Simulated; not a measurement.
# CH2ISi2 at 2 levels of theory: results, times and hardware

CH2ISi2 (SMILES [SiH][CH][Si]I) has 6 atoms, and is taken here as neutral and with spin multiplicity 2. A run at the r²SCAN-D4/def2-SVP level (86 basis functions) needed 4.2 s, on 2 threads of an Arm Neoverse V1.

Neighbour distances: Si–I 2.58 Å, Si–C 1.80 to 1.84 Å, Si–H 1.47 Å, C–H 1.09 Å. Single points, run with an electronic-structure code. Settings: unrestricted. Hardware for each run: 2 threads of an Arm Neoverse V1.
- r²SCAN-D4 (def2-SVP, 86 functions; no search from other starts; core potential): 4.2 s; energy −915.73772 hartree
- HF (STO-3G, 52 functions): 2.7 s; energy −7460.35667 hartree

No cost ratio is given, since the runs differ in settings. ⟨S²⟩ of the unrestricted determinant reaches 1.24, against 0.75 for a pure spin state.

The r²SCAN-D4/def2-SVP run was launched with `dft run input.yaml --threads 2 --pin off --max-ram 4350MiB --events-out events.jsonl --progress --plain --runs-dir runs`.

Each time is the wall time of a single run on a shared host, where other jobs can slow it. The times of the program are those of a development build of December 2026. Unless noted, its times include a search for a lower state from other starts. The results hold for the settings shown, and need not be converged.
